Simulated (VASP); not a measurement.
# Br at 2 levels of theory: results, times and hardware

The system is a sheet of composition Br. A run at the r²SCAN level (1 atom, 20×20×1 k mesh) needed 3.9 min in VASP, with 1 MPI rank on an Intel Xeon. Every run below took under five minutes.

Cell: 1 atom, edges of 2.869, 2.869 and 23.800 Å, angles of 90°. Single points, computed with VASP 6.6.1. Settings: a 20×20×1 k mesh; no spin polarisation.
- PBE (plane waves to 520 eV with PAW (Br)): 3.3 min with 1 MPI rank on a virtual AMD Turin; no gap
- r²SCAN (plane waves to 440 eV with PAW (Br)): 3.9 min with 1 MPI rank on an Intel Xeon; no gap

No ratio is drawn from the two times, since the runs differ in hardware and settings. The time of r²SCAN includes a first step with PBE, which took 62 s. A busy host probably lengthened the run of PBE.

Each step of the r²SCAN run was launched with `mpirun -np 1 vasp_std > vasp.out`.

Each time is the wall time of a single run on a shared host, where other jobs can slow it. The results hold for the settings shown, and need not be converged.
